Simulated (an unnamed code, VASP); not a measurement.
# Ta3Sb at 4 levels of theory: results, times and hardware

The system is a crystal of composition Ta3Sb.

Starting cell: 8 atoms, space group Pm-3n, edges of 5.298 Å, angles of 90°, 18.59 Å³ per atom. Relaxations of cell and atoms, run with the unnamed code. Settings: an 8×8×8 k mesh; no spin polarisation. Each run used 2 threads of an Arm Neoverse V2.
- PBE-D3(BJ) (plane waves to 420 eV with PAW): 48 s; relaxed volume 18.00 Å³/atom, no gap
- PBEsol (plane waves to 420 eV with PAW): 47 s; relaxed volume 17.98 Å³/atom, no gap
- r²SCAN (plane waves to 500 eV with PAW): 99 s; relaxed volume 18.29 Å³/atom, no gap

No ratio to PBE-D3(BJ) is drawn for r²SCAN, since the runs differ in settings.

Another cell: 8 atoms, space group Pm-3n, edges of 5.417 Å, angles of 90°, 19.87 Å³ per atom. Single point with fields on a grid, run with VASP 6.6.1. Settings: plane waves to 400 eV with PAW (Sb, Ta_pv); a 2×2×2 k mesh; no spin polarisation; HSE06 with 1 MPI rank on an AMD EPYC 7R13 (Zen 3). Result: no gap, pressure −13.6 GPa.

Each step of the HSE06 run was launched with `mpirun -np 1 vasp_std > vasp.out`.

Times are wall-clock times, each measured once on a shared host, where other jobs can slow it. The unnamed code was a development build of December 2026, and later builds may differ in speed. The 2×2×2 mesh is coarse, and a denser one would cost more. The results hold for the settings shown, and need not be converged.
